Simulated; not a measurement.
# CH7BFNSi at 11 levels of theory: results, times and hardware

CH7BFNSi has 12 atoms, and is taken here as neutral and with spin multiplicity 1. A run at the CCSD(T)/def2-TZVPP level (264 basis functions) finished in 2.9 min, on 4 threads of an Arm Neoverse V2.

Neighbour distances include: Si–C 1.82 Å, B–Si 2.14 Å, B–F 1.40 Å, C–N 1.32 Å. Single points, run with an electronic-structure code. Hardware for each run: 4 threads of an Arm Neoverse V2.

| Method | Basis | Energy (hartree) | Correlation energy (hartree) | HOMO–LUMO gap (eV) | Dipole (D) | Wall time | Notes |
| --- | --- | --- | --- | --- | --- | --- | --- |
| BLYP-D4 | def2-TZVPP (264 functions) | −511.29979 | – | 2.63 | – | 2.0 s |  |
| revPBE-D4 | def2-TZVPP (264 functions) | −511.24356 | – | 2.66 | – | 1.9 s |  |
| B97M-V | def2-TZVPP (264 functions) | −511.23683 | – | 2.97 | – | 9.5 s |  |
| r²SCAN-D4 | def2-TZVPP (264 functions) | −511.20693 | – | 2.92 | 4.81 | 4.5 s | also forces |
| HSE06-D4 | def2-TZVPP (264 functions) | −510.96203 | – | 3.63 | – | 3.0 s |  |
| LC-ωPBE | def2-TZVPP (264 functions) | −511.10793 | – | 8.70 | – | 2.5 s |  |
| PBE0-D4 | def2-TZVPP (264 functions) | −510.98029 | – | 4.38 | – | 2.6 s |  |
| B2PLYP | def2-TZVPP (264 functions) | −511.05557 | – | – | – | 6.0 s | 9 frozen orbitals |
| MP2 | def2-QZVPP (508 functions) | −510.47696 | −0.94239 | – | – | 23 s | 9 frozen orbitals |
| RPA@PBE | def2-TZVPP (264 functions) | −510.91309 | −1.46670 | – | – | 5.5 s | 9 frozen orbitals |
| CCSD(T) | def2-TZVPP (264 functions) | −510.47427 | −0.95865 | – | – | 2.9 min | 9 frozen orbitals |

With matching settings and hardware, B2PLYP/def2-TZVPP took about 3.0 times as long as BLYP-D4/def2-TZVPP, RPA@PBE/def2-TZVPP about 2.8 times and CCSD(T)/def2-TZVPP about 86 times. No ratio to BLYP-D4/def2-TZVPP is drawn for r²SCAN-D4/def2-TZVPP or MP2/def2-QZVPP, since the runs differ in settings.

The CCSD(T)/def2-TZVPP run was launched with `dft run in.yaml --threads 4 --pin off --events-out ev --progress --plain --max-ram 10444MiB`.

Each time is the wall time of a single run on a host shared with other jobs, which makes it rough. The times of the program are those of a development build of December 2026. Unless noted, its times include a search for a lower state from other starts. The results hold for the settings shown, and need not be converged.
